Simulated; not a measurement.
# Timings for GaBSnSiH4: PBE0, CCSD(T) and more

GaBSnSiH4 has 8 atoms, and is taken here as neutral and with spin multiplicity 1. A run at the CCSD(T)/def2-SVP level (110 basis functions) finished in 7.8 s, on 2 threads of an Intel Xeon 6975P-C (Granite Rapids). Every run below took under ten seconds.

Neighbour distances include: Ga–Sn 2.84 Å, Sn–Si 2.62 Å, B–Sn 2.59 Å, Ga–Si 2.24 Å. Single points, computed with an electronic-structure code. Settings: core potential. Each one ran with 2 threads of an Intel Xeon 6975P-C (Granite Rapids).
- PBE0 (def2-TZVPD, 226 functions; also forces): 6.6 s; energy −2455.48339 hartree, HOMO–LUMO gap 2.99 eV, dipole 2.67 D
- MP2 (def2-TZVPP, 227 functions; 19 frozen orbitals): 5.7 s; energy −2453.28606 hartree, correlation energy −0.80226 hartree
- CCSD(T) (def2-SVP, 110 functions; 19 frozen orbitals): 7.8 s; energy −2452.68012 hartree, correlation energy −0.58011 hartree

No ratio to PBE0/def2-TZVPD is drawn for MP2/def2-TZVPP or CCSD(T)/def2-SVP, since the runs differ in settings.

The CCSD(T)/def2-SVP run was launched with `dft run input.yaml --threads 2 --pin off --max-ram 4350MiB --events-out events.jsonl --progress --plain --runs-dir runs`.

Times are wall-clock times, each measured once on a host shared with other jobs, which makes it rough. The times of the program are those of a development build of December 2026. Unless noted, its times include a search for a lower state from other starts. The results hold for the settings shown, and need not be converged.
